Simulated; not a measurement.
# The cost of calculations on HfSiN4H12O

HfSiN4H12O has 19 atoms, and is taken here as neutral and with spin multiplicity 1. A run at the CCSD(T)/def2-TZVPP level finished in 16 s, on one NVIDIA H100 GPU and 4 threads of an AMD EPYC 7R13 (Zen 3). Every run below took under a minute.

Neighbour distances include: Hf–Si 3.39 Å, Hf–O 2.21 Å, Hf–N 2.04 to 2.30 Å, Si–O 1.81 Å. Single points, computed with an electronic-structure code. Settings: def2-TZVPP; core potential.

| Method | Energy (hartree) | Dipole (D) | Wall time | Hardware | Notes |
| --- | --- | --- | --- | --- | --- |
| LDA | −635.66242 | 2.55 | 2.0 s | 8 threads, Intel Xeon 6975P-C (Granite Rapids) | also forces |
| PBE-D4 | −638.85607 | 2.56 | 2.5 s | 8 threads, Intel Xeon 6975P-C (Granite Rapids) | also forces |
| B97M-V | −639.20810 | 2.65 | 7.5 s | 8 threads, Intel Xeon 6975P-C (Granite Rapids) | also forces |
| r²SCAN-D4 | −639.17461 | 2.54 | 3.9 s | 8 threads, Intel Xeon 6975P-C (Granite Rapids) | also forces |
| B3LYP-D4 | −639.40649 | 2.41 | 4.7 s | 8 threads, Intel Xeon 6975P-C (Granite Rapids) | also forces |
| PBE0-D4 | −638.86464 | 2.42 | 4.7 s | 8 threads, Intel Xeon 6975P-C (Granite Rapids) | also forces |
| ωB97M-V | −639.11051 | 2.36 | 9.4 s | 8 threads, Intel Xeon 6975P-C (Granite Rapids) | also forces |
| PBE-QIDH | −638.65615 | – | 6.7 s | 8 threads, Intel Xeon 6975P-C (Granite Rapids) |  |
| MP2 | −638.01995 | – | 4.7 s | 8 threads, Intel Xeon 6975P-C (Granite Rapids) |  |
| CCSD(T) | −638.12958 | – | 16 s | 1 × NVIDIA H100 + 4 threads, AMD EPYC 7R13 (Zen 3) |  |

At the same numerical settings on the same kind of machine, r²SCAN-D4 took about 1.5 times as long as PBE-D4, and ωB97M-V about 3.8 times. No ratio to PBE-D4 is drawn for PBE-QIDH, MP2 or CCSD(T), since the runs differ in hardware or settings.

The MP2 run was launched with `dft run input.yaml --threads 8 --pin off --max-ram 18432MiB --backend cpu --events-out ev --progress --plain --runs-dir out`.

Each time is the wall time of a single run on a host shared with other jobs, which makes it rough. Other jobs may have used the GPU too. The times of the program are those of a development build of December 2026. Unless noted, its times include a search for a lower state from other starts. Results belong to these settings; their convergence is not shown here.
